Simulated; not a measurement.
The cost of calculations on C13H8OS

C13H8OS has 23 atoms, and is taken here with a charge of −1 and with spin multiplicity 2. A run at the PBE0-D4/def2-SVP level (254 basis functions) finished in 39 s, on 4 threads of an Intel Xeon at 2.5 GHz. Every run below took under a minute.

Neighbour distances: C–S 1.75 Å, C–O 1.24 Å, C–C 1.39 to 1.49 Å, C–H 1.10 Å. Single points, computed with an electronic-structure code. Settings: def2-SVP (254 functions); unrestricted; no search from other starts. Each run used 4 threads of an Intel Xeon at 2.5 GHz.

Method   Energy (hartree)  Wall time  Notes
PBE-D4   −972.28868        19 s       started from an earlier run
PBE0-D4  −972.35024        39 s

No cost ratio is given, since the runs differ in settings. The highest filled level lies above zero in at least one run, where the extra charge is then held only by the finite basis.

The PBE0-D4 run was launched with:
    dft run in.yaml --threads 4 --pin off --events-out ev --progress --plain --max-ram 6963MiB

Times are wall-clock times, each measured once on a host shared with other jobs, which makes it rough. The program was a development build of December 2026, and later builds may differ in speed. Results belong to these settings; their convergence is not shown here.
